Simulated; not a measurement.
# Timings for C4H13B2N: HF and r²SCAN

C4H13B2N (SMILES BN(BCC)CC) has 20 atoms, and is taken here as neutral and with spin multiplicity 1. A run at the r²SCAN-D4/def2-SVP level (163 basis functions) finished in 4.2 s, on 2 threads of an Arm Neoverse V2.

Neighbour distances include: C–N 1.47 Å, C–C 1.53 to 1.54 Å, B–N 1.41 to 1.42 Å, B–C 1.59 Å. Single points, run with an electronic-structure code. Hardware for each run: 2 threads of an Arm Neoverse V2.

| Method | Basis | Energy (hartree) | Wall time | Notes |
| --- | --- | --- | --- | --- |
| r²SCAN-D4 | def2-SVP (163 functions) | −264.38593 | 4.2 s | no search from other starts |
| HF | STO-3G (48 functions) | −259.78423 | 0.30 s |  |

No ratio is drawn from the two times, since the runs differ in settings.

The r²SCAN-D4/def2-SVP run was launched with `dft run input.yaml --threads 2 --pin off --max-ram 5220MiB --events-out events.jsonl --progress --plain --runs-dir runs`.

Times are wall-clock times, each measured once on a host shared with other jobs, which makes it rough. The program was a development build of December 2026, and later builds may differ in speed. Unless noted, its times include a search for a lower state from other starts. Results belong to these settings; their convergence is not shown here.
